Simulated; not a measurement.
# CH4OSi2: results and run times by method

CH4OSi2 has 8 atoms, and is taken here as neutral and with spin multiplicity 1. A run at the CCSD(T)/def2-TZVPP level (202 basis functions) took 75 s, on 2 threads of an Arm Neoverse V1. Every run below took under five minutes.

Neighbour distances: Si–O 1.93 Å, Si–C 1.66 to 1.72 Å, Si–H 1.48 to 1.49 Å, O–H 0.97 to 0.99 Å. Single points, run with an electronic-structure code. Settings: def2-TZVPP (202 functions). Each one ran with 2 threads of an Arm Neoverse V1.

| Method | Energy (hartree) | Correlation energy (hartree) | HOMO–LUMO gap (eV) | Wall time | Notes |
| --- | --- | --- | --- | --- | --- |
| PBE-D4 | −694.26680 | – | – | 2.7 s |  |
| r²SCAN-D4 | −694.57426 | – | – | 6.5 s |  |
| B3LYP-D4 | −694.74438 | – | – | 3.7 s |  |
| PBE0-D4 | −694.31763 | – | 4.59 | 4.1 s |  |
| ωB97M-V | −694.60868 | – | – | 11 s |  |
| CCSD(T) | −693.58189 | −0.69794 | – | 75 s | 12 frozen orbitals |

At the same numerical settings on the same kind of machine, r²SCAN-D4 took about 2.4 times as long as PBE-D4, ωB97M-V about 4.1 times and CCSD(T) about 28 times.

The CCSD(T) run was launched with `dft run in.yaml --threads 2 --pin off --events-out ev --progress --plain --max-ram 4352MiB`.

Times are wall-clock times, each measured once on a host shared with other jobs, which makes it rough. The times of the program are those of a development build of December 2026. Unless noted, its times include a search for a lower state from other starts. Results belong to these settings; their convergence is not shown here.
